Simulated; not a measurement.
Timings for C4H5FSi: HF and r²SCAN

C4H5FSi (SMILES C=C=C(F)C=[SiH2]) has 11 atoms, and is taken here as neutral and with spin multiplicity 1. A run at the r²SCAN-D4/def2-SVP level (113 basis functions) needed 6.0 s, on 2 threads of an AMD EPYC (Zen 3). Every run below took under ten seconds.

Neighbour distances include: Si–C 1.77 Å, C–F 1.38 Å, C–C 1.29 to 1.43 Å, Si–H 1.45 to 1.46 Å. Single points, computed with an electronic-structure code. Each one ran with 2 threads of an AMD EPYC (Zen 3).

Method     Basis                     Energy (hartree)  Wall time  Notes
r²SCAN-D4  def2-SVP (113 functions)  −544.19693        6.0 s      no search from other starts
HF         STO-3G (39 functions)     −535.96570        0.85 s

No ratio is drawn from the two times, since the runs differ in settings.

The r²SCAN-D4/def2-SVP run was launched with:
    dft run input.yaml --threads 2 --pin off --max-ram 4350MiB --events-out events.jsonl --progress --plain --runs-dir runs

Each time is the wall time of a single run on a shared host, where other jobs can slow it. The program was a development build of December 2026, and later builds may differ in speed. Unless noted, its times include a search for a lower state from other starts. The results hold for the settings shown, and need not be converged.
